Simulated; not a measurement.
# Mg4Se5: results and run times by method

Mg4Se5 has 9 atoms, and is taken here as neutral and with spin multiplicity 1. A run at the PBE0-D4/def2-TZVPD level (425 basis functions) finished in 1.9 min, on 4 threads of an Arm Neoverse V1. Every run below took under five minutes.

Neighbour distances: Mg–Se 2.51 to 2.75 Å, Mg–Mg 2.98 to 3.23 Å. Single points, run with an electronic-structure code. Settings: def2-TZVPD (425 functions); no search from other starts. Each run used 4 threads of an Arm Neoverse V1.

| Method | Energy (hartree) | HOMO–LUMO gap (eV) | Wall time | Notes |
| --- | --- | --- | --- | --- |
| PBE-D4 | −12806.23918 | – | 35 s | started from an earlier run |
| PBE0-D4 | −12806.68447 | 0.85 | 1.9 min |  |
| r²SCAN0-D4 | −12808.30129 | 0.87 | 1.8 min | started from an earlier run |

No ratio to PBE-D4 is drawn for PBE0-D4 or r²SCAN0-D4, because of different settings or a start from an earlier run.

The PBE0-D4 run was launched with `dft run in.yaml --threads 4 --pin off --events-out ev --progress --plain --max-ram 6963MiB`.

Each time is the wall time of a single run on a host shared with other jobs, which makes it rough. The program was a development build of December 2026, and later builds may differ in speed. Results belong to these settings; their convergence is not shown here.
